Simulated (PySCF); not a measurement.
# How long does PBE0 take for C2H8O2Si3?

C2H8O2Si3 (SMILES C#C[SiH](O[SiH3])[SiH2]O) has 15 atoms, and is taken here as neutral and with spin multiplicity 1. An NMR calculation at the PBE0/3-21G level (91 basis functions) needed 17 s in PySCF, on 1 thread of an Arm Neoverse V2. Every run below took under a minute.

Neighbour distances include: Si–Si 2.30 Å, Si–O 1.61 to 1.63 Å, Si–C 1.86 Å, C–C 1.20 Å. NMR calculations, run with PySCF 2.14.0 (with in-house routines). Settings: density fitting. Each one ran with 1 thread of an Arm Neoverse V2.

| Method | Basis | Mean C shielding (ppm) | Mean H shielding (ppm) | HOMO–LUMO gap (eV) | Wall time | Notes |
| --- | --- | --- | --- | --- | --- | --- |
| PBE0 | 3-21G (91 functions) | 124.1 | 28.64 | 6.49 | 17 s | continuum solvent, methanol |
| WP04 | pcSseg-1 (180 functions) | 86.1 | 28.40 | 6.05 | 26 s | also field gradients |

No cost ratio is given, since the runs differ in settings.

Each time is the wall time of a single run on a host shared with other jobs, which makes it rough. Results belong to these settings; their convergence is not shown here.
